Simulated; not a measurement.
# What PBEsol and HSE06 cost for Si24BiO46

The system is a supercell of composition Si24BiO46 with a charge of +1 per cell. A run at the HSE06 level (71 atoms, 1×1×1 shifted k mesh) took 24 s, on one NVIDIA GB300 GPU and 8 threads of an Arm Neoverse V2. Every run below took under a minute.

Cell: 71 atoms, edges of 9.902, 9.902 and 10.886 Å, angles of 90°, 90° and 120°, 13.02 Å³ per atom. Single point with forces, populations and analysis of states, run with an electronic-structure code. Settings: plane waves to 420 eV with PAW; a 1×1×1 shifted k mesh; no spin polarisation; symmetry off. HSE06 took 24 s on one NVIDIA GB300 GPU and 8 threads of an Arm Neoverse V2. Result: gap 2.45 eV, largest force 0.398 eV/Å.

Starting cell: 71 atoms, edges of 9.902, 9.902 and 10.886 Å, angles of 90°, 90° and 120°, 13.02 Å³ per atom. Its atoms' positions may differ from those above. Relaxation of the atoms, run with an electronic-structure code. Further output: populations. Settings: plane waves to 420 eV with PAW; a 1×1×1 shifted k mesh; no spin polarisation; symmetry off. PBEsol took 29 s on one NVIDIA GB300 GPU and 8 threads of an Arm Neoverse V2. Result: gap 1.39 eV.

The HSE06 run was launched with `dft run in.yaml --threads 8 --pin off --max-ram 76000MiB --runs-dir r --events-out ev --progress --plain --backend cuda --devices 0,`.

Each time is the wall time of a single run on a host shared with other jobs, which makes it rough. Other jobs may have used the GPU too. The times of the program are those of a development build of December 2026. Gaps lie between the cell's highest filled and lowest empty level on the k mesh. The 1×1×1 mesh is coarse, and a denser one would cost more. The results hold for the settings shown, and need not be converged.
